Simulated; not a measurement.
# Timings for CH4SbSi: HF and r²SCAN

CH4SbSi (SMILES [SiH3][CH]=[Sb]) has 7 atoms, and is taken here as neutral and with spin multiplicity 2. A run at the r²SCAN-D4/def2-SVP level (78 basis functions) finished in 4.8 s, on 1 thread of an Intel Xeon Platinum 8259CL (Cascade Lake). Every run below took under ten seconds.

Neighbour distances: C–Sb 2.00 Å, Si–C 1.87 Å, Si–H 1.46 to 1.47 Å, C–H 1.08 Å. Single points, run with an electronic-structure code. Settings: unrestricted. Hardware for each run: 1 thread of an Intel Xeon Platinum 8259CL (Cascade Lake).
- r²SCAN-D4 (def2-SVP, 78 functions; no search from other starts; core potential): 4.8 s; energy −570.10743 hartree
- HF (STO-3G, 45 functions): 1.7 s; energy −6576.67301 hartree

No cost ratio is given, since the runs differ in settings. ⟨S²⟩ of the unrestricted determinant reaches 1.55, against 0.75 for a pure spin state.

The r²SCAN-D4/def2-SVP run was launched with `dft run input.yaml --threads 1 --pin off --max-ram 2610MiB --events-out events.jsonl --progress --plain --runs-dir runs`.

Times are wall-clock times, each measured once on a shared host, where other jobs can slow it. The program was a development build of December 2026, and later builds may differ in speed. Unless noted, its times include a search for a lower state from other starts. The results hold for the settings shown, and need not be converged.
